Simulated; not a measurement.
# Timings for GaBN2H5F: BLYP and B3LYP5

GaBN2H5F has 10 atoms, and is taken here with a charge of −1 and with spin multiplicity 2. A run at the B3LYP5/cc-pVTZ level (233 basis functions) needed 15 s, on 4 threads of an Arm Neoverse V2.

Neighbour distances include: Ga–F 1.83 Å, Ga–N 1.72 to 1.80 Å, B–N 1.31 Å, N–H 1.02 to 1.03 Å. The geometry need not be a minimum. Single point, computed with an electronic-structure code. Settings: cc-pVTZ (233 functions); unrestricted. B3LYP5 took 15 s on 4 threads of an Arm Neoverse V2. Result: energy −2162.06957 hartree.

Another geometry was used too. Neighbour distances include: Ga–F 1.33 Å, Ga–N 1.76 to 1.90 Å, B–N 1.75 Å, N–H 0.56 to 1.16 Å. No bond of normal length joins GaBN2H4F and H, which come within 1.45 Å. The geometry need not be a minimum. Single point, computed with an electronic-structure code. Settings: aug-cc-pVTZ (358 functions); restricted open-shell. BLYP took 1.9 min on 4 threads of an Arm Neoverse V2. Result: energy −2161.42256 hartree.

The B3LYP5/cc-pVTZ run was launched with `dft run in.yaml --threads 4 --pin off --events-out ev --progress --plain --max-ram 10444MiB`.

Each time is the wall time of a single run on a shared host, where other jobs can slow it. The times of the program are those of a development build of December 2026. Unless noted, its times include a search for a lower state from other starts. The results hold for the settings shown, and need not be converged.
